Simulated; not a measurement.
# How long does CCSD(T) take for SiHSeS?

SiHSeS has 4 atoms, and is taken here with a charge of −1 and with spin multiplicity 1. A run at the CCSD(T)/def2-TZVPPD level (173 basis functions) finished in 43 s, on 2 threads of an Arm Neoverse V2. Every run below took under a minute.

Neighbour distances: Se–S 2.19 Å, Si–S 2.08 Å, Si–H 1.55 Å. Single points, computed with an electronic-structure code. Settings: def2-TZVPPD (173 functions). Each run used 2 threads of an Arm Neoverse V2.
- PBE-D4: 1.9 s; energy −3089.25993 hartree
- r²SCAN-D4: 4.6 s; energy −3089.86122 hartree
- B3LYP-D4: 3.2 s; energy −3090.00917 hartree
- PBE0-D4: 3.1 s; energy −3089.38481 hartree, HOMO–LUMO gap 2.94 eV
- ωB97M-V: 11 s; energy −3089.74929 hartree
- CCSD(T) (19 frozen orbitals): 43 s; energy −3087.56700 hartree, correlation energy −0.61905 hartree

On like hardware and at like settings, r²SCAN-D4 took about 2.5 times as long as PBE-D4, ωB97M-V about 6.0 times and CCSD(T) about 23 times.

The CCSD(T) run was launched with `dft run in.yaml --threads 2 --pin off --events-out ev --progress --plain --max-ram 4352MiB`.

Each time is the wall time of a single run on a shared host, where other jobs can slow it. The times of the program are those of a development build of December 2026. Unless noted, its times include a search for a lower state from other starts. The results hold for the settings shown, and need not be converged.
